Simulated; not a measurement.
C13H22: results and run times by method

C13H22 has 35 atoms, and is taken here with a charge of −1 and with spin multiplicity 2. A run at the PBE0-D4/def2-SVP level (292 basis functions) took 96 s, on 4 threads of an Arm Neoverse V2. Every run below took under five minutes.

Neighbour distances: C–C 1.22 to 1.55 Å, C–H 1.08 to 1.12 Å. Single points, run with an electronic-structure code. Settings: def2-SVP (292 functions); unrestricted; no search from other starts. Each one ran with 4 threads of an Arm Neoverse V2.

Method   Energy (hartree)  Wall time  Notes
PBE-D4   −507.43477        19 s       started from an earlier run
PBE0-D4  −507.51064        96 s

No ratio is drawn from the two times, since the runs differ in settings. The highest filled level lies above zero in at least one run, where the extra charge is then held only by the finite basis.

The PBE0-D4 run was launched with:
    dft run in.yaml --threads 4 --pin off --events-out ev --progress --plain --max-ram 6963MiB

Each time is the wall time of a single run on a shared host, where other jobs can slow it. The times of the program are those of a development build of December 2026. Results belong to these settings; their convergence is not shown here.
